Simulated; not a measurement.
# How long does r²SCAN take for YbN?

The system is a crystal of composition YbN. A run at the r²SCAN+U level (4 atoms, 6×6×6 k mesh) finished in 10 s, on 4 threads of an Intel Xeon 6975P-C (Granite Rapids). Every run below took under a minute.

Cell: 4 atoms, space group Pm-3m, edges of 2.910, 2.910 and 5.819 Å, angles of 90°, 12.32 Å³ per atom. Single points with forces and stress, run with an electronic-structure code. Settings: plane waves to 420 eV with PAW; a 6×6×3 k mesh; spin-polarised.

| Method | Gap (eV) | Pressure (GPa) | Wall time | Hardware | Notes |
| --- | --- | --- | --- | --- | --- |
| LDA+U | none | 0.9 | 2.7 s | 4 threads, Arm Neoverse N1 | U = 6 eV on Yb; total moment held; also populations |
| PBEsol+U | none | 3.3 | 40 s | 2 threads, Intel Xeon at 2.7 GHz | U = 6 eV on Yb |

No ratio is drawn from the two times, since the runs differ in hardware and settings.

Another cell: 4 atoms, space group Pm-3m, edges of 2.910, 4.115 and 5.819 Å, angles of 45°, 90° and 90°, 12.32 Å³ per atom. Single point with forces, stress and populations, computed with an electronic-structure code. Settings: plane waves to 500 eV with PAW; a 6×6×6 k mesh; spin-polarised. r²SCAN+U (U = 2 eV on Yb) took 10 s on 4 threads of an Intel Xeon 6975P-C (Granite Rapids). Result: no gap, pressure 3.6 GPa.

The r²SCAN+U run was launched with `dft run input.yaml --threads 4 --pin off --max-ram 6144MiB --backend cpu --events-out ev --progress --plain --runs-dir out`.

Each time is the wall time of a single run on a host shared with other jobs, which makes it rough. The times of the program are those of a development build of December 2026. With spin, its times can include a search for a lower state. Some runs may not have reached the lowest state. The results hold for the settings shown, and need not be converged.
